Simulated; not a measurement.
# The cost of calculations on LiPb30S32

The system is a supercell of composition LiPb30S32. A run at the HSE06 level (63 atoms, 1×1×1 shifted k mesh) finished in 1.9 min, on one NVIDIA H100 GPU and 4 threads of an AMD EPYC 7R13 (Zen 3).

Cell: 63 atoms, edges of 11.800 Å, angles of 90°, 26.08 Å³ per atom. Single point with forces, populations and analysis of states, computed with an electronic-structure code. Settings: plane waves to 420 eV with PAW; a 1×1×1 shifted k mesh; spin-polarised; symmetry off. HSE06 took 1.9 min on one NVIDIA H100 GPU and 4 threads of an AMD EPYC 7R13 (Zen 3). Result: largest force 0.041 eV/Å.

At one k point in this cell, the results of HSE06 may be off.

Starting cell: 63 atoms, edges of 11.800 Å, angles of 90°, 26.08 Å³ per atom. Its atoms' positions may differ from those above. Relaxation of the atoms, computed with an electronic-structure code. Further output: populations. Settings: plane waves to 420 eV with PAW; a 1×1×1 shifted k mesh; spin-polarised; symmetry off. PBEsol took 36 s on one NVIDIA H100 GPU and 4 threads of an AMD EPYC 7R13 (Zen 3). Result: gap 0.01 eV, net moment 0.36 μB.

The HSE06 run was launched with `dft run in.yaml --threads 4 --pin off --max-ram 42750MiB --runs-dir r --events-out ev --progress --plain --backend cuda --devices 0, --max-vram 37GiB`.

Times are wall-clock times, each measured once on a shared host, where other jobs can slow it. Other jobs may have used the GPU too. The times of the program are those of a development build of December 2026. With spin, its times can include a search for a lower state. Gaps lie between the cell's highest filled and lowest empty level on the k mesh. Results belong to these settings; their convergence is not shown here.
